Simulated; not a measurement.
# Timings for CaAu2: PBE and r²SCAN

The system is a crystal of composition CaAu2. A relaxation of cell and atoms at the r²SCAN level (3 atoms, 6×6×6 k mesh) took 75 s, on 1 thread of a virtual AMD Turin (Zen 5).

Starting cell: 3 atoms, space group I4/mmm, edges of 4.708 Å, angles of 125°, 125° and 81.5°, 22.47 Å³ per atom. Relaxations of cell and atoms, computed with an electronic-structure code. Settings: a 6×6×6 k mesh; no spin polarisation.

| Method | Basis | Relaxed volume (Å³/atom) | Gap (eV) | Wall time | Hardware |
| --- | --- | --- | --- | --- | --- |
| PBE | PAW, 420 eV | 21.99 | none | 58 s | 1 thread, Arm Neoverse V1 |
| r²SCAN | PAW, 500 eV | 21.48 | none | 75 s | 1 thread, virtual AMD Turin (Zen 5) |

No cost ratio is given, since the runs differ in hardware and settings.

The r²SCAN run was launched with `dft run input.yaml --threads 1 --pin off --max-ram 3072MiB --backend cpu --events-out ev --progress --plain --runs-dir out`.

Each time is the wall time of a single run on a shared host, where other jobs can slow it. The times of the program are those of a development build of December 2026. Results belong to these settings; their convergence is not shown here.
